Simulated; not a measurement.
# The cost of calculations on Sn3GeO4

The system is a crystal of composition Sn3GeO4. A run at the HSE06 level (8 atoms, 4×2×4 k mesh) needed 1.8 min, on one NVIDIA H100 GPU and 2 threads of an AMD EPYC 7R13 (Zen 3). Every run below took under ten minutes.

Cell: 8 atoms, space group Pmm2, edges of 3.856, 7.218 and 4.689 Å, angles of 90°, 16.31 Å³ per atom. Single points with forces, stress and bands on a path, run with an electronic-structure code. Settings: no spin polarisation.

| Method | Basis | k mesh | Gap (eV) | Pressure (GPa) | Largest force (eV/Å) | Wall time | Hardware | Notes |
| --- | --- | --- | --- | --- | --- | --- | --- | --- |
| PBE | PAW, 420 eV | 6×4×6 | 0.13 | 5.6 | 0.509 | 26 s | 2 threads, AMD EPYC 7R13 (Zen 3) |  |
| r²SCAN | PAW, 500 eV | 6×4×6 | 0.29 | 1.2 | 0.024 | 34 s | 2 threads, AMD EPYC 7R13 (Zen 3) | also fields on a grid |
| HSE06 | PAW, 420 eV | 4×2×4 | 0.62 | 0.7 | 0.156 | 1.8 min | 1 × NVIDIA H100 + 2 threads, AMD EPYC 7R13 (Zen 3) |  |

No ratio to PBE is drawn for r²SCAN or HSE06, since the runs differ in hardware or settings.

Starting cell: 8 atoms, space group Pmm2, edges of 3.881, 7.346 and 4.675 Å, angles of 90°, 16.66 Å³ per atom. Relaxation of cell and atoms, run with an electronic-structure code. Further output: fields on a grid. Settings: plane waves to 500 eV with PAW; a 6×4×6 k mesh; no spin polarisation. r²SCAN+rVV10 took 5.0 min on 2 threads of an AMD EPYC 7R13 (Zen 3). Result: relaxed volume 16.31 Å³/atom, gap 0.26 eV.

The r²SCAN+rVV10 run was launched with `dft run input.yaml --threads 2 --pin off --max-ram 29491MiB --backend cpu --events-out ev --progress --plain --runs-dir out`.

Times are wall-clock times, each measured once on a host shared with other jobs, which makes it rough. Other jobs may have used the GPU too. The program was a development build of December 2026, and later builds may differ in speed. Gaps are read on the k mesh, which can miss the band edges. Results belong to these settings; their convergence is not shown here.
